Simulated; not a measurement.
# What PBE and CCSD(T) cost for B2SiH5S

B2SiH5S has 9 atoms, and is taken here with a charge of +1 and with spin multiplicity 1. A run at the CCSD(T)/def2-TZVPP level (216 basis functions) needed 53 s, on 2 threads of an Intel Xeon Platinum 8259CL (Cascade Lake). Every run below took under a minute.

Neighbour distances include: B–S 1.78 to 1.99 Å, B–Si 1.85 to 2.28 Å, B–B 1.81 Å, S–H 1.36 Å. Single points, run with an electronic-structure code. Settings: def2-TZVPP (216 functions). Each one ran with 2 threads of an Intel Xeon Platinum 8259CL (Cascade Lake).
- PBE-D4: 3.0 s; energy −739.67874 hartree
- r²SCAN-D4: 4.8 s; energy −739.99163 hartree
- B3LYP-D4: 4.0 s; energy −740.13459 hartree
- PBE0-D4: 4.1 s; energy −739.74934 hartree, HOMO–LUMO gap 4.30 eV
- ωB97M-V: 12 s; energy −739.99602 hartree
- CCSD(T) (12 frozen orbitals): 53 s; energy −739.01075 hartree, correlation energy −0.57547 hartree

With matching settings and hardware, r²SCAN-D4 took about 1.6 times as long as PBE-D4, ωB97M-V about 3.9 times and CCSD(T) about 18 times.

The CCSD(T) run was launched with `dft run in.yaml --threads 2 --pin off --events-out ev --progress --plain --max-ram 4352MiB`.

Each time is the wall time of a single run on a host shared with other jobs, which makes it rough. The times of the program are those of a development build of December 2026. Unless noted, its times include a search for a lower state from other starts. The results hold for the settings shown, and need not be converged.
